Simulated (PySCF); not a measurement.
# C4H9BN2: results and run times by method

C4H9BN2 (SMILES C=C(C#N)C[BH2-][NH3+]) has 16 atoms, and is taken here as neutral and with spin multiplicity 1. A TDDFT calculation at the PBE0/def2-SVPD level (212 basis functions) needed 29 s in PySCF, on 1 thread of an Arm Neoverse V1. Every run below took under a minute.

Neighbour distances include: C–N 1.15 Å, C–C 1.33 to 1.49 Å, B–N 1.64 Å, B–C 1.65 Å. TDDFT calculations with polarisability, run with PySCF 2.14.0 (with in-house routines). Settings: def2-SVPD (212 functions); density fitting. Each one ran with 1 thread of an Arm Neoverse V1.
- KT3 (6 singlets and 2 triplets; continuum solvent, dimethylsulfoxide): 24 s; lowest singlet excitation 4.79 eV, HOMO–LUMO gap 4.06 eV
- PBE0 (6 singlets and 2 triplets): 29 s; lowest singlet excitation 5.52 eV, HOMO–LUMO gap 6.07 eV

No ratio is drawn from the two times, since the runs differ in settings.

Times are wall-clock times, each measured once on a shared host, where other jobs can slow it. Results belong to these settings; their convergence is not shown here.
